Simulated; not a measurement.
The cost of calculations on C2H2F2O

C2H2F2O (SMILES FC1(F)CO1) has 7 atoms, and is taken here as neutral and with spin multiplicity 1. A run at the CCSD(T)/def2-SVP level (80 basis functions) finished in 2.1 s, on 2 threads of an Intel Xeon 6975P-C (Granite Rapids).

Neighbour distances: C–F 1.34 Å, C–O 1.35 to 1.47 Å, C–C 1.45 Å, C–H 1.10 Å. Single points, computed with an electronic-structure code. Each run used 2 threads of an Intel Xeon 6975P-C (Granite Rapids).

Method   Basis                       Energy (hartree)  Correlation energy (hartree)  Wall time  Notes
MP2      def2-TZVPP (183 functions)  −351.79119        −1.04800                      1.6 s      5 frozen orbitals
CCSD(T)  def2-SVP (80 functions)     −351.16578        −0.85391                      2.1 s      5 frozen orbitals

No ratio is drawn from the two times, since the runs differ in settings.

Another geometry was used too. Neighbour distances: C–F 1.34 Å, C–O 1.34 to 1.43 Å, C–C 1.46 Å, C–H 1.08 Å. Single point, run with an electronic-structure code. Settings: def2-SVP (80 functions); no search from other starts. r²SCAN-D4 took 0.60 s on 2 threads of an Intel Xeon 6975P-C (Granite Rapids). Result: energy −351.84442 hartree, HOMO–LUMO gap 9.25 eV.

The CCSD(T)/def2-SVP run was launched with:
    dft run input.yaml --threads 2 --pin off --max-ram 5220MiB --events-out events.jsonl --progress --plain --runs-dir runs

Each time is the wall time of a single run on a shared host, where other jobs can slow it. The program was a development build of December 2026, and later builds may differ in speed. Unless noted, its times include a search for a lower state from other starts. Results belong to these settings; their convergence is not shown here.
